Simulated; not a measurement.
# Timings for CH7BOS: HF and r²SCAN

CH7BOS (SMILES [BH3-][S+](C)O) has 11 atoms, and is taken here as neutral and with spin multiplicity 1. A run at the r²SCAN-D4/def2-SVP level (95 basis functions) finished in 1.5 s, on 2 threads of an Arm Neoverse V1. Every run below took under ten seconds.

Neighbour distances include: S–O 1.64 Å, C–S 1.82 Å, B–S 1.94 Å, O–H 0.97 Å. Single points, run with an electronic-structure code. Each run used 2 threads of an Arm Neoverse V1.

| Method | Basis | Energy (hartree) | Wall time | Notes |
| --- | --- | --- | --- | --- |
| r²SCAN-D4 | def2-SVP (95 functions) | −540.19529 | 1.5 s | no search from other starts |
| HF | STO-3G (31 functions) | −532.82801 | 0.12 s |  |

No cost ratio is given, since the runs differ in settings.

The r²SCAN-D4/def2-SVP run was launched with `dft run input.yaml --threads 2 --pin off --max-ram 4350MiB --events-out events.jsonl --progress --plain --runs-dir runs`.

Times are wall-clock times, each measured once on a shared host, where other jobs can slow it. The times of the program are those of a development build of December 2026. Unless noted, its times include a search for a lower state from other starts. The results hold for the settings shown, and need not be converged.
